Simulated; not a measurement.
# Timings for Cu2H2S2: PBE, PBE0 and more

Cu2H2S2 has 6 atoms, and is taken here as neutral and with spin multiplicity 3, which need not be its ground state. A run at the PBE0-D4/def2-TZVP level (176 basis functions) needed 19 s, on 4 threads of an Arm Neoverse V1. Every run below took under a minute.

Neighbour distances: Cu–Cu 2.32 Å, Cu–S 2.31 Å, S–H 1.35 Å. Single points, run with an electronic-structure code. Settings: def2-TZVP (176 functions); unrestricted; no search from other starts. Hardware for each run: 4 threads of an Arm Neoverse V1.
- PBE-D4 (started from an earlier run): 6.5 s; energy −4077.87248 hartree
- r²SCAN-D4 (started from an earlier run): 33 s; energy −4078.61261 hartree
- PBE0-D4: 19 s; energy −4077.90582 hartree

No ratio to PBE-D4 is drawn for r²SCAN-D4 or PBE0-D4, because of different settings or a start from an earlier run.

The PBE0-D4 run was launched with `dft run in.yaml --threads 4 --pin off --events-out ev --progress --plain --max-ram 3916MiB`.

Each time is the wall time of a single run on a host shared with other jobs, which makes it rough. The program was a development build of December 2026, and later builds may differ in speed. Results belong to these settings; their convergence is not shown here.
